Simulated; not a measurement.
# C7H4OS at 3 levels of theory: results, times and hardware

C7H4OS (SMILES O=CC#Cc1ccsc1) has 13 atoms, and is taken here as neutral and with spin multiplicity 1. A run at the CCSD(T)/def2-SVP level (150 basis functions) needed 38 s, on 4 threads of an Arm Neoverse V2. Every run below took under a minute.

Neighbour distances: C–S 1.72 to 1.73 Å, C–O 1.21 Å, C–C 1.22 to 1.44 Å, C–H 1.09 to 1.12 Å. Single points, run with an electronic-structure code. Each one ran with 4 threads of an Arm Neoverse V2.
- MP2 (def2-TZVPP, 346 functions; 13 frozen orbitals): 13 s; energy −741.32349 hartree, correlation energy −1.47765 hartree
- CCSD(T) (def2-SVP, 150 functions; 13 frozen orbitals): 38 s; energy −740.61472 hartree, correlation energy −1.29801 hartree

No cost ratio is given, since the runs differ in settings.

Another geometry was used too. Neighbour distances: C–S 1.71 to 1.73 Å, C–O 1.21 Å, C–C 1.21 to 1.43 Å, C–H 1.07 to 1.11 Å. Single point, run with an electronic-structure code. Settings: def2-SVP (150 functions); no search from other starts. r²SCAN-D4 took 1.8 s on 4 threads of an Arm Neoverse V2. Result: energy −741.88006 hartree.

The CCSD(T)/def2-SVP run was launched with `dft run input.yaml --threads 4 --pin off --max-ram 7830MiB --events-out events.jsonl --progress --plain --runs-dir runs`.

Times are wall-clock times, each measured once on a shared host, where other jobs can slow it. The times of the program are those of a development build of December 2026. Unless noted, its times include a search for a lower state from other starts. The results hold for the settings shown, and need not be converged.
